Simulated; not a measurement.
# C6H6O2 at 3 levels of theory: results, times and hardware

C6H6O2 (SMILES C#CC1(C=O)COC1) has 14 atoms, and is taken here as neutral and with spin multiplicity 1. A run at the CCSD(T)/def2-SVP level (142 basis functions) needed 1.9 min, on 2 threads of an Intel Xeon at 2.5 GHz (Skylake/Cascade Lake). Every run below took under five minutes.

Neighbour distances: C–O 1.21 to 1.44 Å, C–C 1.22 to 1.57 Å, C–H 1.08 to 1.13 Å. Single points, run with an electronic-structure code. Each run used 2 threads of an Intel Xeon at 2.5 GHz (Skylake/Cascade Lake).

| Method | Basis | Energy (hartree) | Correlation energy (hartree) | Wall time | Notes |
| --- | --- | --- | --- | --- | --- |
| MP2 | def2-TZVPP (332 functions) | −381.85306 | −1.41124 | 51 s | 8 frozen orbitals |
| CCSD(T) | def2-SVP (142 functions) | −381.24221 | −1.23893 | 1.9 min | 8 frozen orbitals |

No ratio is drawn from the two times, since the runs differ in settings.

Another geometry was used too. Neighbour distances: C–O 1.19 to 1.43 Å, C–C 1.20 to 1.55 Å, C–H 1.05 to 1.11 Å. Single point, computed with an electronic-structure code. Settings: def2-SVP (142 functions); no search from other starts. r²SCAN-D4 took 10 s on 2 threads of an Intel Xeon at 2.5 GHz (Skylake/Cascade Lake). Result: energy −382.05874 hartree, HOMO–LUMO gap 4.21 eV.

The CCSD(T)/def2-SVP run was launched with `dft run input.yaml --threads 2 --pin off --max-ram 5220MiB --events-out events.jsonl --progress --plain --runs-dir runs`.

Times are wall-clock times, each measured once on a host shared with other jobs, which makes it rough. The program was a development build of December 2026, and later builds may differ in speed. Unless noted, its times include a search for a lower state from other starts. Results belong to these settings; their convergence is not shown here.
